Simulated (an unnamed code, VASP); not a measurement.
# What r²SCAN cost for PtSnTe

The system is a crystal of composition PtSnTe. A relaxation of cell and atoms at the r²SCAN+rVV10 level (6 atoms, 6×6×4 k mesh) took 1.7 h in VASP, with 1 MPI rank on an Intel Xeon.

Starting cell: 6 atoms, space group P4/nmm, edges of 4.570, 4.570 and 6.719 Å, angles of 90°, 23.38 Å³ per atom. Relaxation of cell and atoms, computed with VASP 6.6.1. Settings: plane waves to 550 eV with PAW (Pt, Sn_d, Te); a 6×6×4 k mesh; no spin polarisation. r²SCAN+rVV10 took 1.7 h with 1 MPI rank on an Intel Xeon. Result: relaxed volume 23.98 Å³/atom, no gap.

The time of r²SCAN+rVV10 includes a first relaxation with PBE, which took 18 min.

Starting cell: 6 atoms, space group P4/nmm, edges of 4.299, 4.299 and 7.588 Å, angles of 90°, 23.37 Å³ per atom. Relaxation of cell and atoms, run with the unnamed code. Further output: fields on a grid. Settings: plane waves to 420 eV with PAW; a 6×6×4 k mesh; no spin polarisation. PBEsol result: relaxed volume 22.50 Å³/atom, no gap.

Each step of the r²SCAN+rVV10 run was launched with `mpirun -np 1 vasp_std > vasp.out`.

Times are wall-clock times, each measured once on a host shared with other jobs, which makes it rough. The results hold for the settings shown, and need not be converged.
